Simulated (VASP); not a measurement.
# Pt3C14Se6: results and run times by method

The system is an interface cell of composition Pt3C14Se6. A run at the r²SCAN+rVV10 level (23 atoms, 6×6×1 k mesh) needed 92 min in VASP, with 1 MPI rank on an AMD EPYC (Zen 5).

Cell: 23 atoms, edges of 6.435, 6.435 and 20.820 Å, angles of 90°, 90° and 120°. Single point with forces and stress, computed with VASP 6.6.1. Settings: plane waves to 520 eV with PAW (C, Pt, Se); a 6×6×1 k mesh; no spin polarisation. PBEsol-D4 took 58 min with 1 MPI rank on an Intel Xeon. Result: no gap, largest force 0.011 eV/Å.

Another structure of this composition: 23 atoms, edges of 6.438, 6.438 and 20.820 Å, angles of 90°, 90° and 120°. Single point with forces and stress, computed with VASP 6.6.1. Settings: plane waves to 580 eV with PAW (C, Pt, Se); a 6×6×1 k mesh; no spin polarisation. r²SCAN+rVV10 took 92 min with 1 MPI rank on an AMD EPYC (Zen 5). Result: no gap, largest force 0.051 eV/Å.

The time of r²SCAN+rVV10 includes a first step with PBE, which took 21 min.

Each step of the r²SCAN+rVV10 run was launched with `mpirun -np 1 vasp_std > vasp.out`.

Each time is the wall time of a single run on a host shared with other jobs, which makes it rough. The results hold for the settings shown, and need not be converged.
